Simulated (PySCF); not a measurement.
# C7H9FNP at 2 levels of theory: results, times and hardware

C7H9FNP (SMILES CN(C)c1ccpc(F)c1) has 19 atoms, and is taken here as neutral and with spin multiplicity 1. An NMR calculation at the PBE0/pcSseg-1 level (222 basis functions) took 41 s in PySCF, on 1 thread of an Arm Neoverse V2. Every run below took under a minute.

Neighbour distances include: C–P 1.74 to 1.75 Å, C–F 1.34 Å, C–N 1.37 to 1.44 Å, C–C 1.38 to 1.42 Å. NMR calculations, computed with PySCF 2.14.0 (with in-house routines). Settings: pcSseg-1 (222 functions); density fitting. Each run used 1 thread of an Arm Neoverse V2.

| Method | Mean C shielding (ppm) | Mean H shielding (ppm) | HOMO–LUMO gap (eV) | Wall time | Notes |
| --- | --- | --- | --- | --- | --- |
| KT3 | 72.0 | 26.98 | 3.27 | 53 s |  |
| PBE0 | 64.1 | 26.64 | 4.72 | 41 s | continuum solvent, tetrahydrofuran |

No cost ratio is given, since the runs differ in settings.

Times are wall-clock times, each measured once on a shared host, where other jobs can slow it. The results hold for the settings shown, and need not be converged.
